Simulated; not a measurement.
# C2H2S2: results and run times by method

C2H2S2 (SMILES C=C1SS1) has 6 atoms, and is taken here as neutral and with spin multiplicity 1. A run at the r²SCAN-D4/def2-SVP level (74 basis functions) finished in 0.70 s, on 1 thread of an AMD EPYC 9R45 (Zen 5).

Neighbour distances: S–S 2.09 Å, C–S 1.74 Å, C–C 1.31 Å, C–H 1.08 Å. Single points, run with an electronic-structure code. Each run used 1 thread of an AMD EPYC 9R45 (Zen 5).

| Method | Basis | Energy (hartree) | Wall time | Notes |
| --- | --- | --- | --- | --- |
| r²SCAN-D4 | def2-SVP (74 functions) | −873.33047 | 0.70 s | no search from other starts |
| HF | STO-3G (30 functions) | −862.24339 | 0.10 s |  |

No cost ratio is given, since the runs differ in settings.

The r²SCAN-D4/def2-SVP run was launched with `dft run input.yaml --threads 1 --pin off --max-ram 2610MiB --events-out events.jsonl --progress --plain --runs-dir runs`.

Each time is the wall time of a single run on a shared host, where other jobs can slow it. The times of the program are those of a development build of December 2026. Unless noted, its times include a search for a lower state from other starts. The results hold for the settings shown, and need not be converged.
